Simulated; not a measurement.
# What HF and r²SCAN cost for CH3AlFI

CH3AlFI (SMILES [I][AlH-]1[CH2][F+]1) has 7 atoms, and is taken here as neutral and with spin multiplicity 1. A run at the r²SCAN-D4/def2-SVP level (87 basis functions) finished in 0.68 s, on 2 threads of an AMD EPYC 9R45 (Zen 5). Every run below took under ten seconds.

Neighbour distances include: Al–I 2.51 Å, Al–F 1.87 Å, Al–C 1.99 Å, C–F 1.53 Å. Single points, computed with an electronic-structure code. Hardware for each run: 2 threads of an AMD EPYC 9R45 (Zen 5).
- r²SCAN-D4 (def2-SVP, 87 functions; no search from other starts; core potential): 0.68 s; energy −679.75319 hartree
- HF (STO-3G, 49 functions): 0.22 s; energy −7226.95841 hartree

No cost ratio is given, since the runs differ in settings.

The r²SCAN-D4/def2-SVP run was launched with `dft run input.yaml --threads 2 --pin off --max-ram 4350MiB --events-out events.jsonl --progress --plain --runs-dir runs`.

Times are wall-clock times, each measured once on a shared host, where other jobs can slow it. The program was a development build of December 2026, and later builds may differ in speed. Unless noted, its times include a search for a lower state from other starts. Results belong to these settings; their convergence is not shown here.
